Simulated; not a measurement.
# C2H8OSSi at 2 levels of theory: results, times and hardware

C2H8OSSi (SMILES CC(O)[SiH2]S) has 13 atoms, and is taken here as neutral and with spin multiplicity 3, which need not be its ground state. A run at the MP2/pcseg-2 level (270 basis functions) finished in 61 s, on 4 threads of an Arm Neoverse V2.

Neighbour distances include: Si–S 2.15 Å, Si–C 1.89 Å, C–O 1.42 Å, C–C 1.51 Å. Single point, run with an electronic-structure code. Settings: cc-pVTZ (270 functions); unrestricted. B2PLYP (13 frozen orbitals) took 66 s on 4 threads of an Arm Neoverse V2. Result: energy −843.44964 hartree.

Another geometry was used too. Neighbour distances include: Si–S 2.09 Å, Si–C 1.90 Å, C–O 1.40 Å, C–C 1.42 Å. The geometry need not be a minimum. Single point with forces, run with an electronic-structure code. Settings: pcseg-2 (270 functions); unrestricted. MP2 (13 frozen orbitals) took 61 s on 4 threads of an Arm Neoverse V2. Result: energy −842.39729 hartree, correlation energy −0.84577 hartree.

The MP2/pcseg-2 run was launched with `dft run in.yaml --threads 4 --pin off --events-out ev --progress --plain --max-ram 10444MiB`.

Times are wall-clock times, each measured once on a host shared with other jobs, which makes it rough. The program was a development build of December 2026, and later builds may differ in speed. Unless noted, its times include a search for a lower state from other starts. Results belong to these settings; their convergence is not shown here.
